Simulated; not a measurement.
# Timings for Cd5O5: PBE, MP2 and more

Cd5O5 has 10 atoms, and is taken here as neutral and with spin multiplicity 1. A run at the MP2/def2-SVP level (225 basis functions) finished in 21 s, on 4 threads of an Intel Xeon 6975P-C (Granite Rapids), building on an earlier run.

Neighbour distances: Cd–Cd 2.75 to 3.47 Å, Cd–O 2.21 to 2.49 Å, O–O 1.27 to 1.34 Å. Single points, run with an electronic-structure code. Settings: no search from other starts; core potential; started from an earlier run. Hardware for each run: 4 threads of an Intel Xeon 6975P-C (Granite Rapids).

| Method | Basis | Energy (hartree) | Correlation energy (hartree) | HOMO–LUMO gap (eV) | Dipole (D) | Wall time | Notes |
| --- | --- | --- | --- | --- | --- | --- | --- |
| PBE-D4 | def2-TZVP (355 functions) | −1214.60096 | – | 0.85 | 4.87 | 6.0 s | also forces |
| r²SCAN-D4 | def2-TZVP (355 functions) | −1215.01489 | – | 1.01 | – | 9.5 s |  |
| HSE06-D4 | def2-TZVP (355 functions) | −1214.43457 | – | 1.67 | – | 12 s |  |
| PBE0-D4 | def2-TZVP (355 functions) | −1214.45326 | – | 2.35 | – | 16 s |  |
| MP2 | def2-SVP (225 functions) | −1210.62770 | −2.89516 | – | – | 21 s | 5 frozen orbitals |

No ratio to PBE-D4/def2-TZVP is drawn for the higher levels, since the runs differ in settings.

The MP2/def2-SVP run was launched with `dft run in.yaml --threads 4 --pin off --events-out ev --progress --plain --max-ram 4787MiB`.

Each time is the wall time of a single run on a host shared with other jobs, which makes it rough. The times of the program are those of a development build of December 2026. Results belong to these settings; their convergence is not shown here.
